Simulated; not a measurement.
# C2H4OSi: results and run times by method

C2H4OSi (SMILES C1=[SiH]CO1) has 8 atoms, and is taken here as neutral and with spin multiplicity 1. A run at the CCSD(T)/def2-TZVPP level (191 basis functions) needed 23 s, on 2 threads of an Intel Xeon 6975P-C (Granite Rapids).

Neighbour distances: Si–C 1.81 to 1.95 Å, C–O 1.33 to 1.45 Å, Si–H 1.50 Å, C–H 1.09 Å. Single points, run with an electronic-structure code. Settings: def2-TZVPP (191 functions). Each one ran with 2 threads of an Intel Xeon 6975P-C (Granite Rapids).
- PBE-D4: 1.5 s; energy −442.97653 hartree
- r²SCAN-D4: 2.5 s; energy −443.18554 hartree
- B3LYP-D4: 1.8 s; energy −443.32636 hartree
- PBE0-D4: 1.9 s; energy −443.00021 hartree, HOMO–LUMO gap 3.97 eV
- ωB97M-V: 5.0 s; energy −443.21154 hartree
- CCSD(T) (8 frozen orbitals): 23 s; energy −442.54376 hartree, correlation energy −0.74648 hartree

At the same numerical settings on the same kind of machine, r²SCAN-D4 took about 1.6 times as long as PBE-D4, ωB97M-V about 3.3 times and CCSD(T) about 15 times.

The CCSD(T) run was launched with `dft run in.yaml --threads 2 --pin off --events-out ev --progress --plain --max-ram 4352MiB`.

Each time is the wall time of a single run on a host shared with other jobs, which makes it rough. The times of the program are those of a development build of December 2026. Unless noted, its times include a search for a lower state from other starts. The results hold for the settings shown, and need not be converged.
